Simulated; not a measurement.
# The cost of calculations on KTl2GaF6

The system is a crystal of composition KTl2GaF6. A run at the r²SCAN level (10 atoms, 6×6×6 k mesh) needed 3.0 min, on 2 threads of an AMD EPYC (Zen 3). Every run below took under five minutes.

Cell: 10 atoms, space group Fm-3m, edges of 6.341 Å, angles of 60°, 18.03 Å³ per atom. Single points with forces, stress and fields on a grid, computed with an electronic-structure code. Settings: a 6×6×6 k mesh; no spin polarisation.
- LDA (plane waves to 420 eV with PAW; also bands on a path, DOS, Bader charges and populations): 2.5 min on 2 threads of an AMD EPYC (Zen 3); gap 4.37 eV, pressure −6.2 GPa, largest force 0.404 eV/Å
- PBE (plane waves to 420 eV with PAW): 6.8 s on 2 threads of an Arm Neoverse V1; gap 4.57 eV, pressure 0.0 GPa, largest force 0.000 eV/Å
- r²SCAN (plane waves to 500 eV with PAW; also bands on a path, DOS, Bader charges and populations): 3.0 min on 2 threads of an AMD EPYC (Zen 3); gap 5.06 eV, pressure −3.3 GPa, largest force 0.380 eV/Å

No ratio to PBE is drawn for r²SCAN, since the runs differ in hardware and settings.

The r²SCAN run was launched with `dft run input.yaml --threads 2 --pin off --max-ram 5120MiB --backend cpu --events-out ev --progress --plain --runs-dir out`.

Times are wall-clock times, each measured once on a shared host, where other jobs can slow it. The times of the program are those of a development build of December 2026. Gaps are read on the k mesh, which can miss the band edges. The results hold for the settings shown, and need not be converged.
